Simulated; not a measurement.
# How long does CCSD(T) take for AsSe2?

AsSe2 has 3 atoms, and is taken here as neutral and with spin multiplicity 2. A run at the CCSD(T)/def2-SVP level (96 basis functions) finished in 7.5 s, on 4 threads of an Arm Neoverse V1, building on an earlier run.

Neighbour distances: Se–Se 2.24 Å, As–Se 2.29 Å. Single points, computed with an electronic-structure code. Settings: unrestricted; no search from other starts; started from an earlier run. Each run used 4 threads of an Arm Neoverse V1.

| Method | Basis | Energy (hartree) | Correlation energy (hartree) | Dipole (D) | Wall time | Notes |
| --- | --- | --- | --- | --- | --- | --- |
| BLYP-D4 | def2-TZVP (144 functions) | −7039.12955 | – | – | 2.5 s |  |
| PBE-D4 | def2-TZVP (144 functions) | −7037.94203 | – | 1.80 | 2.5 s | also forces |
| r²SCAN-D4 | def2-TZVP (144 functions) | −7038.95336 | – | – | 5.5 s |  |
| CAM-B3LYP-D4 | def2-TZVP (144 functions) | −7039.34386 | – | – | 4.8 s |  |
| PBE0-D4 | def2-TZVP (144 functions) | −7038.14590 | – | – | 2.8 s |  |
| CCSD(T) | def2-SVP (96 functions) | −7033.70125 | −0.66728 | – | 7.5 s | 27 frozen orbitals |

No ratio to PBE-D4/def2-TZVP is drawn for the higher levels, since the runs differ in settings. ⟨S²⟩ of the unrestricted determinant reaches 1.72, against 0.75 for a pure spin state.

The CCSD(T)/def2-SVP run was launched with `dft run in.yaml --threads 4 --pin off --events-out ev --progress --plain --max-ram 3916MiB`.

Each time is the wall time of a single run on a shared host, where other jobs can slow it. The program was a development build of December 2026, and later builds may differ in speed. The results hold for the settings shown, and need not be converged.
